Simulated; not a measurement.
# Timings for C2H5BrLiSi: MP2 and CCSD(T)

C2H5BrLiSi (SMILES [CH2]1[CH]2[SiH2]3[Br]->[Li]<-312) has 10 atoms, and is taken here as neutral and with spin multiplicity 2. A run at the CCSD(T)/def2-SVP level (112 basis functions) took 85 s, on 2 threads of an Intel Xeon at 2.5 GHz (Skylake/Cascade Lake). Every run below took under five minutes.

Neighbour distances include: Si–Br 2.56 Å, Li–Br 2.44 Å, Si–C 1.80 Å, Li–Si 2.78 Å. Single points, run with an electronic-structure code. Settings: unrestricted. Each run used 2 threads of an Intel Xeon at 2.5 GHz (Skylake/Cascade Lake).

| Method | Basis | Energy (hartree) | Correlation energy (hartree) | Wall time | Notes |
| --- | --- | --- | --- | --- | --- |
| MP2 | def2-TZVPP (241 functions) | −2948.28048 | −0.77177 | 24 s | 16 frozen orbitals |
| CCSD(T) | def2-SVP (112 functions) | −2947.66542 | −0.66877 | 85 s | 16 frozen orbitals |

No ratio is drawn from the two times, since the runs differ in settings.

The CCSD(T)/def2-SVP run was launched with `dft run input.yaml --threads 2 --pin off --max-ram 4350MiB --events-out events.jsonl --progress --plain --runs-dir runs`.

Times are wall-clock times, each measured once on a host shared with other jobs, which makes it rough. The times of the program are those of a development build of December 2026. Unless noted, its times include a search for a lower state from other starts. The results hold for the settings shown, and need not be converged.
